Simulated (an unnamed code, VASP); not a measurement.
# The cost of calculations on ZnS

The system is a crystal of composition ZnS. A relaxation of cell and atoms at the r²SCAN level (6 atoms, 6×6×12 k mesh) took 45 s in the unnamed code, on 1 thread of an Intel Xeon 6975P-C (Granite Rapids).

Starting cell: 6 atoms, space group P6/mmm, edges of 5.995, 5.995 and 3.432 Å, angles of 90°, 90° and 120°, 17.80 Å³ per atom. Relaxation of cell and atoms, computed with the unnamed code. Settings: plane waves to 500 eV with PAW; a 6×6×12 k mesh; no spin polarisation. r²SCAN took 45 s on 1 thread of an Intel Xeon 6975P-C (Granite Rapids). Result: relaxed volume 17.93 Å³/atom, no gap.

Starting cell: 2 atoms, space group P6/mmm, edges of 2.618, 2.618 and 5.671 Å, angles of 90°, 90° and 120°, 16.83 Å³ per atom. Relaxation of cell and atoms, computed with VASP 6.6.1. Settings: plane waves to 600 eV with PAW (S, Zn); a 24×24×10 k mesh; no spin polarisation; PBE. Result: relaxed volume 16.73 Å³/atom, no gap.

A busy host probably lengthened the run of PBE.

The r²SCAN run was launched with `dft run input.yaml --threads 1 --pin off --max-ram 2560MiB --backend cpu --events-out ev --progress --plain --runs-dir out`.

Times are wall-clock times, each measured once on a shared host, where other jobs can slow it. The times of the unnamed code are those of a development build of December 2026. The results hold for the settings shown, and need not be converged.
